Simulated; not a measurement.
C5H12AlN at 12 levels of theory: results, times and hardware

C5H12AlN has 19 atoms, and is taken here as neutral and with spin multiplicity 1. A run at the CCSD(T)/def2-TZVPP level (396 basis functions) needed 28 s, on one NVIDIA H100 GPU and 4 threads of an AMD EPYC 7R13 (Zen 3).

Neighbour distances include: Al–N 1.93 Å, Al–C 1.96 to 2.21 Å, C–N 1.20 Å, C–C 1.47 Å. The geometry comes from a search for a transition state. Single points, run with an electronic-structure code.

Method     Basis                       Energy (hartree)  Correlation energy (hartree)  HOMO–LUMO gap (eV)  Wall time  Hardware                                            Notes
BLYP-D4    def2-TZVPP (396 functions)  −494.93492        –                             –                   7.5 s      1 × NVIDIA H100 + 4 threads, AMD EPYC 7R13 (Zen 3)
PBE-D4     def2-TZVPP (396 functions)  −494.56047        –                             –                   6.5 s      1 × NVIDIA H100 + 4 threads, AMD EPYC 7R13 (Zen 3)
B97M-V     def2-TZVPP (396 functions)  −494.97139        –                             –                   7.5 s      1 × NVIDIA H100 + 4 threads, AMD EPYC 7R13 (Zen 3)
r²SCAN-D4  def2-TZVPP (396 functions)  −494.85606        –                             –                   7.5 s      1 × NVIDIA H100 + 4 threads, AMD EPYC 7R13 (Zen 3)
HF         STO-3G (51 functions)       −486.74532        –                             –                   0.25 s     4 threads, AMD EPYC 7R13 (Zen 3)
B3LYP-D4   def2-TZVPP (396 functions)  −495.08755        –                             –                   8.5 s      1 × NVIDIA H100 + 4 threads, AMD EPYC 7R13 (Zen 3)
PBE0-D4    def2-TZVPP (396 functions)  −494.61272        –                             6.83                6.5 s      1 × NVIDIA H100 + 4 threads, AMD EPYC 7R13 (Zen 3)
ωB97M-V    def2-TZVPP (396 functions)  −494.87728        –                             –                   10 s       1 × NVIDIA H100 + 4 threads, AMD EPYC 7R13 (Zen 3)
B2PLYP     def2-TZVPP (396 functions)  −494.67725        –                             –                   7.0 s      1 × NVIDIA H100 + 4 threads, AMD EPYC 7R13 (Zen 3)  11 frozen orbitals
MP2        def2-QZVPP (772 functions)  −494.02410        −1.23954                      –                   13 s       1 × NVIDIA H100 + 4 threads, AMD EPYC 7R13 (Zen 3)  11 frozen orbitals
RPA@PBE    def2-TZVPP (396 functions)  −494.63771        −1.94552                      –                   11 s       1 × NVIDIA H100 + 4 threads, AMD EPYC 7R13 (Zen 3)  11 frozen orbitals
CCSD(T)    def2-TZVPP (396 functions)  −494.04561        −1.28015                      –                   28 s       1 × NVIDIA H100 + 4 threads, AMD EPYC 7R13 (Zen 3)  11 frozen orbitals

No ratio to PBE-D4/def2-TZVPP is drawn for the higher levels, because of different settings or a GPU on a shared host.

The CCSD(T)/def2-TZVPP run was launched with:
    dft run in.yaml --threads 4 --pin off --events-out ev --progress --plain --max-ram 66560MiB --backend cuda --devices 0, --max-vram 37GiB

Times are wall-clock times, each measured once on a shared host, where other jobs can slow it. Other jobs may have used the GPU too. The times of the program are those of a development build of December 2026. Unless noted, its times include a search for a lower state from other starts. The results hold for the settings shown, and need not be converged.
